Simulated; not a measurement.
# The cost of calculations on SnGeSiH4

SnGeSiH4 has 7 atoms, and is taken here with a charge of +1 and with spin multiplicity 2. A run at the r²SCAN-D4/def2-SVP level (96 basis functions) finished in 2.0 s, on 2 threads of an Intel Xeon 6975P-C (Granite Rapids). Every run below took under ten seconds.

Neighbour distances: Ge–Si 2.37 Å, Sn–H 1.91 Å, Si–H 1.48 to 1.52 Å. No bond of normal length joins GeSiH2, SnH and H, which come within 2.02 Å. Single points, run with an electronic-structure code. Settings: unrestricted. Each run used 2 threads of an Intel Xeon 6975P-C (Granite Rapids).
- r²SCAN-D4 (def2-SVP, 96 functions; no search from other starts; core potential): 2.0 s; energy −2582.52787 hartree
- HF (STO-3G, 58 functions): 3.6 s; energy −8302.62233 hartree

No cost ratio is given, since the runs differ in settings.

The r²SCAN-D4/def2-SVP run was launched with `dft run input.yaml --threads 2 --pin off --max-ram 4350MiB --events-out events.jsonl --progress --plain --runs-dir runs`.

Each time is the wall time of a single run on a shared host, where other jobs can slow it. The times of the program are those of a development build of December 2026. Unless noted, its times include a search for a lower state from other starts. Results belong to these settings; their convergence is not shown here.
